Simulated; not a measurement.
# The cost of calculations on CH5MgSi

CH5MgSi has 8 atoms, and is taken here with a charge of +1 and with spin multiplicity 1. A run at the CCSD(T)/def2-TZVPP level (175 basis functions) finished in 39 s, on 2 threads of an Intel Xeon at 2.7 GHz. Every run below took under a minute.

Neighbour distances: Mg–Si 2.67 Å, Mg–C 2.45 Å, Si–H 1.53 Å, C–H 1.09 to 1.10 Å. Single points, computed with an electronic-structure code. Settings: def2-TZVPP (175 functions). Each one ran with 2 threads of an Intel Xeon at 2.7 GHz.

| Method | Energy (hartree) | Correlation energy (hartree) | HOMO–LUMO gap (eV) | Wall time | Notes |
| --- | --- | --- | --- | --- | --- |
| PBE-D4 | −530.06055 | – | – | 1.6 s |  |
| r²SCAN-D4 | −530.30347 | – | – | 2.8 s |  |
| B3LYP-D4 | −530.44888 | – | – | 2.5 s |  |
| PBE0-D4 | −530.11235 | – | 3.05 | 2.7 s |  |
| ωB97M-V | −530.32580 | – | – | 8.0 s |  |
| CCSD(T) | −529.59497 | −0.54339 | – | 39 s | 7 frozen orbitals |

At the same numerical settings on the same kind of machine, r²SCAN-D4 took about 1.8 times as long as PBE-D4, ωB97M-V about 5.1 times and CCSD(T) about 25 times.

The CCSD(T) run was launched with `dft run in.yaml --threads 2 --pin off --events-out ev --progress --plain --max-ram 4352MiB`.

Times are wall-clock times, each measured once on a shared host, where other jobs can slow it. The times of the program are those of a development build of December 2026. Unless noted, its times include a search for a lower state from other starts. Results belong to these settings; their convergence is not shown here.
